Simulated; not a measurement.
# Timings for SiNH5: BLYP and PBE0

SiNH5 has 7 atoms, and is taken here as neutral and with spin multiplicity 1. A geometry optimisation at the PBE0/6-31G* level (44 basis functions) took 14 s, on 1 thread of an Arm Neoverse V1.

Neighbour distances at the start: Si–N 1.72 Å, Si–H 1.53 Å, N–H 1.01 Å, H–H 0.71 Å. No bond of normal length joins SiNH3 and H2, which come within 2.44 Å. Geometry optimisation, run with an electronic-structure code. Settings: 6-31G* (44 functions). PBE0 took 14 s on 1 thread of an Arm Neoverse V1. Result: energy −346.97951 hartree, dipole 2.39 D.

Neighbour distances at the start: Si–N 1.74 Å, Si–H 1.56 Å, N–H 1.03 Å, H–H 0.72 Å. No bond of normal length joins SiNH3 and H2, which come within 2.46 Å. Geometry optimisation, run with an electronic-structure code. Settings: def2-SVP (57 functions). BLYP-D4 took 10 s on 1 thread of an Arm Neoverse V1. Result: energy −347.03954 hartree, dipole 2.24 D.

The PBE0/6-31G* run was launched with `dft run input.yaml --threads 1 --pin off --max-ram 2048MiB --backend cpu --events-out ev --progress --plain --runs-dir out`.

Each time is the wall time of a single run on a shared host, where other jobs can slow it. The program was a development build of December 2026, and later builds may differ in speed. Unless noted, its times include a search for a lower state from other starts. Results belong to these settings; their convergence is not shown here.
